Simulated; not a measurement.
# The cost of calculations on C2H7O3Sc

C2H7O3Sc has 13 atoms, and is taken here with a charge of −1 and with spin multiplicity 2. A run at the PBE0/def2-SVPD level (199 basis functions) finished in 8.4 s, on 2 threads of an Arm Neoverse V2. Every run below took under ten seconds.

Neighbour distances: Sc–O 1.86 Å, C–O 1.38 Å, O–H 0.96 Å, C–H 1.11 Å. Single point, computed with an electronic-structure code. Settings: def2-SVPD (199 functions); unrestricted; no search from other starts. PBE0 took 8.4 s on 2 threads of an Arm Neoverse V2. Result: energy −1066.14872 hartree.

Another geometry was used too. Neighbour distances: Sc–O 1.79 to 1.80 Å, C–O 1.33 Å, O–H 0.91 Å, C–H 1.05 Å. The geometry need not be a minimum. Single point, computed with an electronic-structure code. Settings: 6-31G (86 functions); unrestricted. BHLYP-D3(BJ)-ATM took 2.8 s on 4 threads of an Arm Neoverse V2. Result: energy −1066.62566 hartree.

The PBE0/def2-SVPD run was launched with `dft run input.yaml --threads 2 --pin off --max-ram 6090MiB --events-out events.jsonl --progress --plain --runs-dir runs`.

Each time is the wall time of a single run on a host shared with other jobs, which makes it rough. The times of the program are those of a development build of December 2026. Unless noted, its times include a search for a lower state from other starts. Results belong to these settings; their convergence is not shown here.
